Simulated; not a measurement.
# How long does CCSD(T) take for BGeO?

BGeO has 3 atoms, and is taken here with a charge of +1 and with spin multiplicity 1. A run at the CCSD(T)/def2-QZVPP level (203 basis functions) finished in 28 s, on 1 thread of an Arm Neoverse V2.

Neighbour distances: B–Ge 2.09 Å, B–O 1.21 Å. Single points, computed with an electronic-structure code.

| Method | Basis | Energy (hartree) | Correlation energy (hartree) | HOMO–LUMO gap (eV) | Wall time | Hardware | Notes |
| --- | --- | --- | --- | --- | --- | --- | --- |
| LDA | cc-pVDZ (55 functions) | −2172.75393 | – | – | 0.66 s | 1 thread, Intel Xeon at 2.8 GHz |  |
| PBE | cc-pVDZ (55 functions) | −2176.30754 | – | 2.54 | 1.0 s | 1 thread, Intel Xeon at 2.8 GHz |  |
| r²SCAN | cc-pVDZ (55 functions) | −2176.65811 | – | – | 2.5 s | 1 thread, Intel Xeon at 2.8 GHz | also forces |
| HF | cc-pVDZ (55 functions) | −2174.59821 | – | – | 5.5 s | 1 thread, Intel Xeon at 2.8 GHz | unrestricted |
| B3LYP | cc-pVDZ (55 functions) | −2176.78314 | – | – | 1.9 s | 1 thread, Intel Xeon at 2.8 GHz |  |
| PBE0 | cc-pVDZ (55 functions) | −2176.35116 | – | 4.58 | 2.4 s | 1 thread, Intel Xeon at 2.8 GHz | also forces |
| ωB97M-V | cc-pVDZ (55 functions) | −2176.59972 | – | 8.80 | 7.0 s | 1 thread, Intel Xeon at 2.8 GHz | also forces |
| B2PLYP | cc-pVDZ (55 functions) | −2176.24018 | – | – | 3.3 s | 1 thread, Intel Xeon at 2.8 GHz | 16 frozen orbitals |
| RPA@PBE | cc-pVDZ (55 functions) | −2175.06281 | −0.50444 | – | 2.4 s | 1 thread, Intel Xeon at 2.8 GHz | 16 frozen orbitals |
| CCSD(T) | cc-pVDZ (55 functions) | −2174.94231 | −0.34410 | – | 5.5 s | 1 thread, Intel Xeon at 2.8 GHz | 16 frozen orbitals; also forces |
| CCSD(T) | def2-QZVPP (203 functions) | −2175.14222 | −0.43597 | – | 28 s | 1 thread, Arm Neoverse V2 | 16 frozen orbitals |
| BCCD(T) | cc-pVDZ (55 functions) | −2174.94240 | −0.34419 | – | 3.7 s | 1 thread, Intel Xeon at 2.8 GHz | 16 frozen orbitals |
| CCSDT(Q) | cc-pVDZ (55 functions) | −2174.94497 | −0.34676 | – | 16 s | 1 thread, Intel Xeon at 2.8 GHz | 16 frozen orbitals |

At the same numerical settings on the same kind of machine, RPA@PBE/cc-pVDZ took about 2.3 times as long as PBE/cc-pVDZ, BCCD(T)/cc-pVDZ about 3.6 times and CCSDT(Q)/cc-pVDZ about 16 times. No ratio to PBE/cc-pVDZ is drawn for some of the others, since the runs differ in hardware or settings. CCSDT(Q)/cc-pVDZ lies 2.66 millihartree below CCSD(T)/cc-pVDZ.

The CCSD(T)/def2-QZVPP run was launched with `dft run in.yaml --threads 1 --pin off --events-out ev --progress --plain --max-ram 2393MiB`.

Times are wall-clock times, each measured once on a host shared with other jobs, which makes it rough. The times of the program are those of a development build of December 2026. Unless noted, its times include a search for a lower state from other starts. The results hold for the settings shown, and need not be converged.
